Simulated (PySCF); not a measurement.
# How long does PBE0 take for C7H10O?

C7H10O (SMILES C#CCC(=O)C(C)C) has 18 atoms, and is taken here as neutral and with spin multiplicity 1. A TDDFT calculation at the PBE0/def2-SVPD level (243 basis functions) finished in 35 s in PySCF, on 1 thread of an Arm Neoverse V2. Every run below took under a minute.

Neighbour distances: C–O 1.20 Å, C–C 1.20 to 1.53 Å, C–H 1.05 to 1.09 Å. TDDFT calculations with polarisability, run with PySCF 2.14.0 (with in-house routines). Settings: def2-SVPD (243 functions); density fitting. Each run used 1 thread of an Arm Neoverse V2.

| Method | Lowest singlet excitation (eV) | HOMO–LUMO gap (eV) | Wall time | Notes |
| --- | --- | --- | --- | --- |
| revPBE | 4.11 | 3.90 | 41 s | 1 singlet and 2 triplets |
| PBE0 | 4.37 | 6.49 | 35 s | 6 singlets and 2 triplets |

No ratio is drawn from the two times, since the runs differ in settings.

Times are wall-clock times, each measured once on a shared host, where other jobs can slow it. The results hold for the settings shown, and need not be converged.
